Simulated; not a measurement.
Timings for Al5As5: PBE, PBE0 and more

Al5As5 has 10 atoms, and is taken here as neutral and with spin multiplicity 3, which need not be its ground state. A run at the PBE0-D4/def2-SVP level (250 basis functions) finished in 94 s, on 4 threads of an Arm Neoverse V1.

Neighbour distances: As–As 2.54 Å, Al–As 2.45 to 2.85 Å, Al–Al 2.78 to 2.92 Å. Single points, run with an electronic-structure code. Settings: def2-SVP (250 functions); unrestricted; no search from other starts. Hardware for each run: 4 threads of an Arm Neoverse V1.

Method     Energy (hartree)  Wall time  Notes
PBE-D4     −12387.75998      30 s       started from an earlier run
r²SCAN-D4  −12389.92192      3.4 min    started from an earlier run
PBE0-D4    −12388.16759      94 s

No ratio to PBE-D4 is drawn for r²SCAN-D4 or PBE0-D4, because of different settings or a start from an earlier run.

The PBE0-D4 run was launched with:
    dft run in.yaml --threads 4 --pin off --events-out ev --progress --plain --max-ram 6963MiB

Each time is the wall time of a single run on a host shared with other jobs, which makes it rough. The times of the program are those of a development build of December 2026. The results hold for the settings shown, and need not be converged.
